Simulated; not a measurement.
# C2H9N2V: results and run times by method

C2H9N2V has 14 atoms, and is taken here as neutral and with spin multiplicity 3, which need not be its ground state. A run at the CCSD(T)/def2-SVP level (132 basis functions) finished in 6.4 min, on 2 threads of an Arm Neoverse V2. Every run below took under ten minutes.

Neighbour distances include: V–N 1.84 to 1.85 Å, V–C 2.06 Å, C–N 1.44 Å, N–H 1.02 Å. Single points, run with an electronic-structure code. Settings: unrestricted. Each one ran with 2 threads of an Arm Neoverse V2.

| Method | Basis | Energy (hartree) | Correlation energy (hartree) | Wall time | Notes |
| --- | --- | --- | --- | --- | --- |
| MP2 | def2-TZVPP (314 functions) | −1134.06761 | −1.22904 | 2.2 min | 9 frozen orbitals |
| CCSD(T) | def2-SVP (132 functions) | −1133.49967 | −1.01326 | 6.4 min | 9 frozen orbitals |

No ratio is drawn from the two times, since the runs differ in settings.

The CCSD(T)/def2-SVP run was launched with `dft run input.yaml --threads 2 --pin off --max-ram 6090MiB --events-out events.jsonl --progress --plain --runs-dir runs`.

Times are wall-clock times, each measured once on a host shared with other jobs, which makes it rough. The times of the program are those of a development build of December 2026. Unless noted, its times include a search for a lower state from other starts. Results belong to these settings; their convergence is not shown here.
